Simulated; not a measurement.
# Timings for C5H5FN2: HF and r²SCAN

C5H5FN2 (SMILES C=Cn1cnc(F)c1) has 13 atoms, and is taken here as neutral and with spin multiplicity 1. A run at the r²SCAN-D4/def2-SVP level (137 basis functions) finished in 3.9 s, on 2 threads of an Arm Neoverse V2. Every run below took under ten seconds.

Neighbour distances: C–F 1.33 Å, C–N 1.30 to 1.39 Å, C–C 1.32 to 1.36 Å, C–H 1.07 to 1.08 Å. Single points, run with an electronic-structure code. Each run used 2 threads of an Arm Neoverse V2.

| Method | Basis | Energy (hartree) | HOMO–LUMO gap (eV) | Wall time | Notes |
| --- | --- | --- | --- | --- | --- |
| r²SCAN-D4 | def2-SVP (137 functions) | −402.33443 | 4.06 | 3.9 s | no search from other starts |
| HF | STO-3G (45 functions) | −395.38221 | – | 0.26 s |  |

No cost ratio is given, since the runs differ in settings.

The r²SCAN-D4/def2-SVP run was launched with `dft run input.yaml --threads 2 --pin off --max-ram 5220MiB --events-out events.jsonl --progress --plain --runs-dir runs`.

Times are wall-clock times, each measured once on a shared host, where other jobs can slow it. The program was a development build of December 2026, and later builds may differ in speed. Unless noted, its times include a search for a lower state from other starts. The results hold for the settings shown, and need not be converged.
